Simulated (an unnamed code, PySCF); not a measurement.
# Timings for C4H7F3N2: r²SCAN, CCSD(T) and more

C4H7F3N2 (SMILES CCNN=CC(F)(F)F) has 16 atoms, and is taken here as neutral and with spin multiplicity 1. A run at the CCSD(T)/def2-SVP level (161 basis functions) needed 95 s in the unnamed code, on 4 threads of an Arm Neoverse V1.

Neighbour distances include: C–F 1.34 to 1.36 Å, N–N 1.32 Å, C–N 1.29 to 1.45 Å, C–C 1.50 to 1.53 Å. Single points, run with the unnamed code. Hardware for each run: 4 threads of an Arm Neoverse V1.
- MP2 (def2-TZVPP, 377 functions; 9 frozen orbitals): 14 s; energy −564.76682 hartree, correlation energy −1.81776 hartree
- CCSD(T) (def2-SVP, 161 functions; 9 frozen orbitals): 95 s; energy −563.80348 hartree, correlation energy −1.52532 hartree

No ratio is drawn from the two times, since the runs differ in settings.

Another geometry was used too. Neighbour distances include: C–F 1.34 to 1.36 Å, N–N 1.30 Å, C–N 1.27 to 1.44 Å, C–C 1.50 to 1.53 Å. NMR calculation with field gradients, computed with PySCF 2.14.0 (with in-house routines). Settings: pcSseg-1 (188 functions); density fitting; PBE0. Result: mean C shielding 108.8 ppm, mean H shielding 28.45 ppm, HOMO–LUMO gap 6.31 eV.

Neighbour distances include: C–F 1.34 to 1.36 Å, N–N 1.30 Å, C–N 1.27 to 1.44 Å, C–C 1.50 to 1.53 Å. Single point, run with the unnamed code. Settings: def2-SVP (161 functions); no search from other starts. r²SCAN-D4 took 2.1 s on 4 threads of an Arm Neoverse V1. Result: energy −564.93442 hartree.

The CCSD(T)/def2-SVP run was launched with `dft run input.yaml --threads 4 --pin off --max-ram 7830MiB --events-out events.jsonl --progress --plain --runs-dir runs`.

Times are wall-clock times, each measured once on a host shared with other jobs, which makes it rough. The unnamed code was a development build of December 2026, and later builds may differ in speed. Unless noted, its times include a search for a lower state from other starts. Results belong to these settings; their convergence is not shown here.
